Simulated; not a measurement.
CH4FGeS at 2 levels of theory: results, times and hardware

CH4FGeS (SMILES [F][GeH][CH2]S) has 8 atoms, and is taken here as neutral and with spin multiplicity 2. A run at the r²SCAN-D4/def2-SVP level (98 basis functions) took 1.9 s, on 2 threads of an Intel Xeon 6975P-C (Granite Rapids). Every run below took under ten seconds.

Neighbour distances include: Ge–F 1.83 Å, Ge–C 2.14 Å, C–S 1.77 Å, Ge–H 1.65 Å. Single points, run with an electronic-structure code. Settings: unrestricted. Each run used 2 threads of an Intel Xeon 6975P-C (Granite Rapids).

Method     Basis                    Energy (hartree)  Wall time  Notes
r²SCAN-D4  def2-SVP (98 functions)  −2614.93840       1.9 s      no search from other starts
HF         STO-3G (41 functions)    −2582.61338       0.26 s

No ratio is drawn from the two times, since the runs differ in settings.

The r²SCAN-D4/def2-SVP run was launched with:
    dft run input.yaml --threads 2 --pin off --max-ram 4350MiB --events-out events.jsonl --progress --plain --runs-dir runs

Times are wall-clock times, each measured once on a shared host, where other jobs can slow it. The times of the program are those of a development build of December 2026. Unless noted, its times include a search for a lower state from other starts. Results belong to these settings; their convergence is not shown here.
